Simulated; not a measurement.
# How long does CCSDT(Q) take for HfSiH2?

HfSiH2 has 4 atoms, and is taken here as neutral and with spin multiplicity 7, which need not be its ground state. A run at the CCSDT(Q)/def2-SVP level (60 basis functions) took 2.7 min, on 1 thread of an Arm Neoverse V1. Every run below took under five minutes.

Neighbour distances: Hf–Si 2.60 Å, Si–H 1.50 Å. Single points, run with an electronic-structure code. Settings: def2-SVP (60 functions); core potential. Hardware for each run: 1 thread of an Arm Neoverse V1.

| Method | Energy (hartree) | Correlation energy (hartree) | Wall time | Notes |
| --- | --- | --- | --- | --- |
| PBE | −338.15221 | – | 40 s | unrestricted |
| revPBE | −338.28582 | – | 37 s | unrestricted |
| r²SCAN | −338.29080 | – | 77 s | unrestricted |
| HF | −337.21831 | – | 4.2 s | unrestricted |
| B3LYP | −338.31068 | – | 11 s | unrestricted |
| PBE0 | −338.14890 | – | 11 s | unrestricted |
| ωB97M-V | −338.15228 | – | 47 s | unrestricted |
| B2PLYP | −337.95896 | – | 12 s | 9 frozen orbitals; unrestricted |
| RPA@PBE | −337.46617 | −0.27901 | 43 s | 9 frozen orbitals; unrestricted |
| MRCISD+Q(10,11) | −337.34962 | – | 1.7 min | frozen core; restricted open-shell |
| CCSD(T) | −337.35345 | −0.13514 | 63 s | 9 frozen orbitals; unrestricted |
| CCSDT(Q) | −337.35466 | −0.13635 | 2.7 min | 9 frozen orbitals; unrestricted |

No ratio to PBE is drawn for the higher levels, because of different settings or searches for a lower state. CCSDT(Q) lies 1.21 millihartree below CCSD(T).

The CCSDT(Q) run was launched with `dft run in.yaml --threads 1 --pin off --events-out ev --progress --plain --max-ram 2393MiB`.

Each time is the wall time of a single run on a host shared with other jobs, which makes it rough. The times of the program are those of a development build of December 2026. Unless noted, its times include a search for a lower state from other starts. The results hold for the settings shown, and need not be converged.
